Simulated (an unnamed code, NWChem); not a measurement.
# The cost of calculations on GaSiNH5O

GaSiNH5O (SMILES [NH2][Ga][O][SiH3]) has 9 atoms, and is taken here as neutral and with spin multiplicity 2. A run at the CCSD(T)/def2-TZVPP level (222 basis functions) needed 6.2 min in the unnamed code, on 4 threads of an Arm Neoverse V2.

Neighbour distances include: Ga–O 1.80 Å, Ga–N 1.84 Å, Si–O 1.63 Å, Si–H 1.49 Å. Single points, run with the unnamed code. Settings: unrestricted. Each run used 4 threads of an Arm Neoverse V2.

| Method | Basis | Energy (hartree) | Correlation energy (hartree) | Dipole (D) | Wall time | Notes |
| --- | --- | --- | --- | --- | --- | --- |
| BLYP-D4 | def2-TZVPP (222 functions) | −2347.50228 | – | – | 2.7 s |  |
| revPBE-D4 | def2-TZVPP (222 functions) | −2347.22174 | – | – | 2.7 s |  |
| B97M-V | def2-TZVPP (222 functions) | −2346.97191 | – | – | 12 s |  |
| r²SCAN-D4 | def2-TZVPP (222 functions) | −2347.35044 | – | 2.14 | 7.0 s | also forces |
| HSE06-D4 | def2-TZVPP (222 functions) | −2346.91865 | – | – | 4.7 s |  |
| LC-ωPBE | def2-TZVPP (222 functions) | −2347.03053 | – | – | 3.7 s |  |
| PBE0-D4 | def2-TZVPP (222 functions) | −2346.93234 | – | – | 4.2 s |  |
| PBE-QIDH | def2-TZVPP (222 functions) | −2346.49080 | – | – | 6.0 s | 16 frozen orbitals |
| MP2 | def2-QZVPP (423 functions) | −2345.67762 | −1.07096 | – | 21 s | 16 frozen orbitals |
| RPA@PBE | def2-TZVPP (222 functions) | −2345.74384 | −1.27068 | – | 6.0 s | 16 frozen orbitals |
| CCSD(T) | def2-TZVPP (222 functions) | −2345.38410 | −0.83432 | – | 6.2 min | 16 frozen orbitals |

No ratio to BLYP-D4/def2-TZVPP is drawn for the higher levels, because of different settings or searches for a lower state.

Neighbour distances include: Ga–O 1.80 Å, Ga–N 1.84 Å, Si–O 1.63 Å, Si–H 1.49 Å. Single points with forces, run with NWChem 7.3.0. Settings: unrestricted.

| Method | Basis | Energy (hartree) | Correlation energy (hartree) | Dipole (D) | Notes |
| --- | --- | --- | --- | --- | --- |
| HF | def2-SVP (103 functions) | −2344.02613 | – | 2.32 |  |
| PBE0 | def2-SVP (103 functions) | −2346.40941 | – | 2.20 |  |
| MP2 | 3-21G (63 functions) | −2333.13086 | −0.31197 | – | 16 frozen orbitals |

No ratio to HF/def2-SVP is drawn for PBE0/def2-SVP or MP2/3-21G, since the runs differ in hardware or settings.

The CCSD(T)/def2-TZVPP run was launched with `dft run in.yaml --threads 4 --pin off --events-out ev --progress --plain --max-ram 10444MiB`.

Times are wall-clock times, each measured once on a shared host, where other jobs can slow it. The times of the unnamed code are those of a development build of December 2026. Unless noted, its times include a search for a lower state from other starts. Results belong to these settings; their convergence is not shown here.
